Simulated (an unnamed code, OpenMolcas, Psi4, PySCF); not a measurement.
# How long does MP3 take for O2F?

O2F has 3 atoms, and is taken here as neutral and with spin multiplicity 2. A run at the MP3/def2-TZVPPD level (120 basis functions) took 38 s in Psi4, on 1 thread of an Intel Xeon Platinum 8581C (Emerald Rapids).

Neighbour distances: O–O 1.19 Å. No bond of normal length joins O2 and F, which come within 1.56 Å. Single points, computed with the unnamed code. Settings: STO-3G (15 functions); unrestricted. Each one ran with 1 thread of an Arm Neoverse V2.

| Method | Energy (hartree) | Correlation energy (hartree) | Notes |
| --- | --- | --- | --- |
| BLYP | −246.53313 | – |  |
| PBE | −246.36646 | – |  |
| r²SCAN | −246.53399 | – |  |
| HF | −245.59017 | – |  |
| HSE06 | −246.37125 | – |  |
| PBE0 | −246.37956 | – |  |
| ωB97M-V | −246.59569 | – |  |
| B2PLYP | −246.28540 | – | 3 frozen orbitals |
| MP2 | −245.66049 | −0.07032 | 3 frozen orbitals |
| RPA@PBE | −245.79379 | −0.30268 | 3 frozen orbitals |
| CCSD(T) | −245.71941 | −0.12924 | 3 frozen orbitals |
| CCSDT | −245.72470 | −0.13453 | 3 frozen orbitals |
| CCSDT(Q) | −245.72516 | −0.13499 | 3 frozen orbitals |
| CCSDTQ | −245.72504 | −0.13487 | 3 frozen orbitals |
| full CI | −245.72517 | – | 3 frozen orbitals |

No ratio to PBE is drawn for the higher levels, because of different settings or searches for a lower state. ⟨S²⟩ of the unrestricted determinant reaches 1.37, against 0.75 for a pure spin state. CCSDTQ lies 5.63 millihartree below CCSD(T). The T1 diagnostic reaches 0.069, so coupled cluster is less dependable here than usual.

Another geometry was used too. Neighbour distances: O–O 1.18 Å. No bond of normal length joins O2 and F, which come within 1.57 Å. Single points, run with Psi4 1.11. Settings: def2-TZVPPD (120 functions); unrestricted.

| Method | Energy (hartree) | Correlation energy (hartree) | Dipole (D) | Wall time | Hardware | Notes |
| --- | --- | --- | --- | --- | --- | --- |
| PBE | −249.96831 | – | 1.59 | 41 s | 1 thread, AMD EPYC 7R43 (Zen 3) | also forces |
| r²SCAN | −250.08137 | – | 1.63 | 31 s | 1 thread, Intel Xeon 6975P-C (Granite Rapids) |  |
| HF | −249.00493 | – | 1.78 | 16 s | 1 thread, AMD EPYC 7R43 (Zen 3) | also forces |
| M06-2X | −250.06563 | – | 1.61 | 35 s | 1 thread, Intel Xeon 6975P-C (Granite Rapids) |  |
| B2PLYP | −250.03265 | – | – | 21 s | 1 thread, Intel Xeon Platinum 8581C (Emerald Rapids) | 3 frozen orbitals; density fitting for correlation |
| MP2 | −249.73398 | −0.72904 | – | 25 s | 1 thread, AMD EPYC 7R43 (Zen 3) | 3 frozen orbitals |
| MP3 | −249.72165 | −0.71671 | – | 38 s | 1 thread, Intel Xeon Platinum 8581C (Emerald Rapids) | 3 frozen orbitals |

With matching settings and hardware, M06-2X took about 1.1 times as long as r²SCAN. No ratio to r²SCAN is drawn for B2PLYP, MP2 or MP3, since the runs differ in hardware and settings.

Neighbour distances: O–O 1.19 Å. No bond of normal length joins O2 and F, which come within 1.56 Å. Single points, run with PySCF 2.14.0. Settings: def2-TZVPPD (120 functions); unrestricted. Each run used 1 thread of an Intel Xeon 6975P-C (Granite Rapids).

| Method | Energy (hartree) | Dipole (D) | Notes |
| --- | --- | --- | --- |
| PBE | −249.96853 | 1.49 |  |
| r²SCAN | −250.08119 | 1.53 |  |
| PBE0 | −249.92852 | 1.53 |  |
| B2PLYP | −250.02601 | – | 3 frozen orbitals |

⟨S²⟩ of the unrestricted determinant reaches 1.08, against 0.75 for a pure spin state.

Neighbour distances: O–O 1.18 Å. No bond of normal length joins O2 and F, which come within 1.57 Å. Single points with forces, run with OpenMolcas 26.06. Settings: def2-TZVPPD (120 functions); unrestricted. Each run used 1 thread of an Arm Neoverse V2.

| Method | Energy (hartree) | Dipole (D) |
| --- | --- | --- |
| PBE | −249.96831 | 1.59 |
| r²SCAN | −250.08137 | 1.63 |
| HF | −249.04088 | 0.53 |
| B3LYP | −250.18085 | 1.64 |

⟨S²⟩ of the unrestricted determinant reaches 1.44, against 0.75 for a pure spin state.

The MP3/def2-TZVPPD run was launched with `psi4 fo2.inp fo2.out -n 1`.

Each time is the wall time of a single run on a shared host, where other jobs can slow it. The unnamed code was a development build of December 2026. Results belong to these settings; their convergence is not shown here.
